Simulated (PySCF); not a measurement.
# NaGeH3F at 3 levels of theory: results, times and hardware

NaGeH3F has 6 atoms, and is taken here with a charge of +1 and with spin multiplicity 1. A run at the PBE0-D3(BJ)/aug-pcseg-1 level (100 basis functions) needed 1.6 s in PySCF, on 1 thread of an Arm Neoverse V1. Every run below took under ten seconds.

Neighbour distances: Ge–F 1.83 Å, Na–F 2.07 Å, Ge–H 1.53 Å. Single points, run with PySCF 2.14.0 (with in-house routines). Settings: density fitting. Each run used 1 thread of an Arm Neoverse V1.
- B97-2 (def2-TZVPD, 156 functions): 3.3 s; energy −2341.35046 hartree, HOMO–LUMO gap 8.14 eV
- PBE0-D3(BJ) (aug-pcseg-1, 100 functions): 1.6 s; energy −2340.07293 hartree, HOMO–LUMO gap 8.39 eV
- ωB97X-D3(BJ) (def2-TZVP, 129 functions): 3.2 s; energy −2340.82060 hartree, HOMO–LUMO gap 12.24 eV

No ratio to B97-2/def2-TZVPD is drawn for PBE0-D3(BJ)/aug-pcseg-1 or ωB97X-D3(BJ)/def2-TZVP, since the runs differ in settings.

Times are wall-clock times, each measured once on a host shared with other jobs, which makes it rough. The results hold for the settings shown, and need not be converged.
